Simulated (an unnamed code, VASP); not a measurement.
# What r²SCAN cost for Ti3N4

The system is a slab of composition Ti3N4. A run at the r²SCAN+rVV10 level (7 atoms, 15×15×1 k mesh) finished in 18 s in the unnamed code, on 4 threads of an Intel Xeon 6975P-C (Granite Rapids).

Cell: 7 atoms, edges of 3.003, 3.003 and 28.334 Å, angles of 90°, 90° and 120°. Single point with forces and stress, computed with VASP 6.6.1. Settings: plane waves to 520 eV with PAW (N, Ti_sv); a 15×15×1 k mesh; no spin polarisation. PBE result: gap 1.08 eV, largest force 0.053 eV/Å.

Another structure of this composition: 7 atoms, edges of 2.988, 2.988 and 27.051 Å, angles of 90°, 90° and 120°. Single point with forces and fields on a grid, computed with the unnamed code. Settings: plane waves to 500 eV with PAW (an earlier set); a 15×15×1 k mesh; no spin polarisation. r²SCAN+rVV10 took 18 s on 4 threads of an Intel Xeon 6975P-C (Granite Rapids). Result: no gap, largest force 6.314 eV/Å.

The forces show that the atoms are well away from equilibrium.

The r²SCAN+rVV10 run was launched with `dft run input.yaml --threads 4 --pin off --max-ram 10240MiB --backend cpu --events-out ev --progress --plain --runs-dir out`.

Times are wall-clock times, each measured once on a shared host, where other jobs can slow it. The times of the unnamed code are those of a development build of December 2026. Gaps lie between the cell's highest filled and lowest empty level on the k mesh. Results belong to these settings; their convergence is not shown here.
